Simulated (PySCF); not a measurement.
# Timings for C6H9NS: LC-ωPBE and PBE0

C6H9NS (SMILES CCc1nc(C)cs1) has 17 atoms, and is taken here as neutral and with spin multiplicity 1. A TDDFT calculation at the PBE0/def2-SVPD level (239 basis functions) finished in 40 s in PySCF, on 1 thread of an Arm Neoverse V1.

Neighbour distances: C–S 1.72 to 1.76 Å, C–N 1.28 to 1.36 Å, C–C 1.36 to 1.53 Å, C–H 1.07 to 1.09 Å. TDDFT calculations with polarisability, computed with PySCF 2.14.0 (with in-house routines). Settings: density fitting. Hardware for each run: 1 thread of an Arm Neoverse V1.
- LC-ωPBE (6-31G*, 134 functions; 6 singlets and 2 triplets; continuum solvent, acetonitrile): 22 s; lowest singlet excitation 5.71 eV, HOMO–LUMO gap 10.98 eV
- PBE0 (def2-SVPD, 239 functions; 6 singlets and 2 triplets): 40 s; lowest singlet excitation 5.36 eV, HOMO–LUMO gap 6.12 eV

No cost ratio is given, since the runs differ in settings.

Each time is the wall time of a single run on a shared host, where other jobs can slow it. Results belong to these settings; their convergence is not shown here.
